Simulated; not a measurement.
Timings for CH3Ge: PBE, CCSDT(Q) and more

CH3Ge has 5 atoms, and is taken here with a charge of +1 and with spin multiplicity 3, which need not be its ground state. A run at the CCSDT(Q)/cc-pVDZ level (56 basis functions) needed 18 s, on 1 thread of an Arm Neoverse V2. Every run below took under a minute.

Neighbour distances: Ge–C 1.75 Å, Ge–H 1.52 to 1.53 Å, C–H 1.08 Å. Single points, computed with an electronic-structure code. Settings: cc-pVDZ (56 functions); unrestricted. Hardware for each run: 1 thread of an Arm Neoverse V2.

Method    Energy (hartree)  Correlation energy (hartree)  Wall time  Notes
PBE       −2116.03846       –                             1.2 s
B97M-V    −2116.02612       –                             7.5 s
r²SCAN    −2116.38108       –                             3.9 s      also forces
HF        −2114.55708       –                             0.63 s
B3LYP     −2116.46216       –                             1.8 s
PBE0      −2116.10453       –                             2.2 s      also forces
r²SCAN0   −2116.36238       –                             3.6 s
B2PLYP    −2115.95072       –                             1.9 s      15 frozen orbitals
RPA@PBE   −2114.85494       −0.32881                      2.2 s      15 frozen orbitals
CCSD      −2114.76779       −0.21071                      1.8 s      10 frozen orbitals
CCSD(T)   −2114.75235       −0.19527                      3.6 s      15 frozen orbitals; also forces
CCSDT(Q)  −2114.75358       −0.19650                      18 s       15 frozen orbitals

No ratio to PBE is drawn for the higher levels, because of different settings or searches for a lower state. CCSDT(Q) lies 1.23 millihartree below CCSD(T).

The CCSDT(Q) run was launched with:
    dft run in.yaml --threads 1 --pin off --events-out ev --progress --plain --max-ram 2393MiB

Times are wall-clock times, each measured once on a host shared with other jobs, which makes it rough. The times of the program are those of a development build of December 2026. Unless noted, its times include a search for a lower state from other starts. Results belong to these settings; their convergence is not shown here.
